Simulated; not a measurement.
# CClF3 at 2 levels of theory: results, times and hardware

CClF3 has 5 atoms, and is taken here as neutral and with spin multiplicity 1. A run at the r²SCAN-D4/def2-SVP level (74 basis functions) needed 0.88 s, on 1 thread of an Intel Xeon 6975P-C (Granite Rapids). Every run below took under ten seconds.

Neighbour distances: C–Cl 1.60 Å, C–F 1.33 Å. No bond of normal length joins CClF2 and F, which come within 1.99 Å. Single points, computed with an electronic-structure code. Each one ran with 1 thread of an Intel Xeon 6975P-C (Granite Rapids).

| Method | Basis | Energy (hartree) | Wall time | Notes |
| --- | --- | --- | --- | --- |
| r²SCAN-D4 | def2-SVP (74 functions) | −797.09364 | 0.88 s | no search from other starts |
| HF | STO-3G (29 functions) | −785.74852 | 0.12 s |  |

No cost ratio is given, since the runs differ in settings.

The r²SCAN-D4/def2-SVP run was launched with `dft run input.yaml --threads 1 --pin off --max-ram 2610MiB --events-out events.jsonl --progress --plain --runs-dir runs`.

Times are wall-clock times, each measured once on a shared host, where other jobs can slow it. The program was a development build of December 2026, and later builds may differ in speed. Unless noted, its times include a search for a lower state from other starts. The results hold for the settings shown, and need not be converged.
